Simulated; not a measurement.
# The cost of calculations on AlAs

The system is a periodic cell of composition AlAs. A run at the PBE0 level (64 atoms, 1×1×1 shifted k mesh) needed 9.4 min, on 7 threads of an Arm Neoverse V2. Every run below took under ten minutes.

Cell: 64 atoms, space group P1, edges of 11.348 Å, angles of 90°, 22.83 Å³ per atom. Single points with forces, populations and analysis of states, computed with an electronic-structure code. Settings: plane waves to 420 eV with PAW; a 1×1×1 shifted k mesh; no spin polarisation; symmetry off. Hardware for each run: 7 threads of an Arm Neoverse V2.

| Method | Gap (eV) | Largest force (eV/Å) | Wall time | Notes |
| --- | --- | --- | --- | --- |
| PBEsol | 1.19 | 11.575 | 49 s | also stress |
| PBE0 | 2.55 | 12.036 | 9.4 min |  |

No cost ratio is given, since the runs differ in settings. From PBEsol to PBE0 the gap goes from 1.19 to 2.55 eV. The forces show that the atoms are well away from equilibrium.

Times are wall-clock times, each measured once on a shared host, where other jobs can slow it. The times of the program are those of a development build of December 2026. Gaps are read on the k mesh, which can miss the band edges. Results belong to these settings; their convergence is not shown here.
